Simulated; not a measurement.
# CuGa15N16H at 3 levels of theory: results, times and hardware

The system is a supercell of composition CuGa15N16H. A run at the HSE06 level (33 atoms, 1×1×1 shifted k mesh) took 3.3 min, on 8 threads of an Arm Neoverse V1, building on an earlier run.

Cell: 33 atoms, edges of 6.437, 6.437 and 10.487 Å, angles of 90°, 90° and 120°, 11.40 Å³ per atom. Single points with forces, run with an electronic-structure code. Settings: a 1×1×1 shifted k mesh; spin-polarised; total moment held. Hardware for each run: 8 threads of an Arm Neoverse V1.

| Method | Basis | Gap (eV) | Largest force (eV/Å) | Net moment (μB) | Wall time | Notes |
| --- | --- | --- | --- | --- | --- | --- |
| PBE | PAW (an earlier set), 550 eV | 0.44 | 0.027 | 1.00 | 13 s |  |
| r²SCAN | PAW (an earlier set), 500 eV | 0.90 | 0.399 | 1.00 | 19 s |  |
| HSE06 | PAW (an earlier set), 420 eV | 2.70 | 0.442 | 1.00 | 3.3 min | started from an earlier run; also populations, field gradients and analysis of states |

No ratio to PBE is drawn for r²SCAN or HSE06, since the runs differ in settings. At one k point in this cell, the results of HSE06 may be off.

The HSE06 run was launched with `dft run input.yaml --threads 8 --pin off --max-ram 19783MiB --backend cpu --events-out ev --progress --plain --runs-dir out`.

Each time is the wall time of a single run on a shared host, where other jobs can slow it. The program was a development build of December 2026, and later builds may differ in speed. With spin, its times can include a search for a lower state. Gaps lie between the cell's highest filled and lowest empty level on the k mesh. The 1×1×1 mesh is coarse, and a denser one would cost more. Results belong to these settings; their convergence is not shown here.
